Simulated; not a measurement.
# How long does RPA@PBE take for C6H14Te?

C6H14Te has 21 atoms, and is taken here with a charge of −1 and with spin multiplicity 2. A run at the RPA@PBE/def2-SVP level (180 basis functions) took 7.5 s, on 8 threads of an Arm Neoverse V2. Every run below took under a minute.

Neighbour distances: C–Te 2.22 Å, C–C 1.49 to 1.52 Å, C–H 1.10 to 1.11 Å. No bond of normal length joins C3H7 and C3H7Te, which come within 2.53 Å. Single points, run with an electronic-structure code. Settings: def2-SVP (180 functions); unrestricted; core potential. Each run used 8 threads of an Arm Neoverse V2.

| Method | Energy (hartree) | Correlation energy (hartree) | Wall time | Notes |
| --- | --- | --- | --- | --- |
| PBE | −504.53349 | – | 3.3 s |  |
| SVWN5 | −502.23584 | – | 2.0 s |  |
| r²SCAN | −504.84233 | – | 5.7 s |  |
| HF | −502.15796 | – | 5.1 s |  |
| B3LYP | −504.98627 | – | 4.2 s |  |
| PBE0-D4 | −504.62551 | – | 3.6 s |  |
| ωB97M-V | −504.69762 | – | 13 s |  |
| B2PLYP | −504.30794 | – | 5.1 s | 10 frozen orbitals |
| MP2 | −503.14005 | −0.98209 | 2.8 s | 10 frozen orbitals |
| RPA@PBE | −503.76594 | −1.67097 | 7.5 s | 10 frozen orbitals |

No ratio to PBE is drawn for the higher levels, because of searches for a lower state.

The RPA@PBE run was launched with `dft run job.yaml --threads 8 --pin off --max-ram 17400MiB --events-out events.jsonl --progress --plain --runs-dir runs`.

Times are wall-clock times, each measured once on a host shared with other jobs, which makes it rough. The times of the program are those of a development build of December 2026. Unless noted, its times include a search for a lower state from other starts. The results hold for the settings shown, and need not be converged.
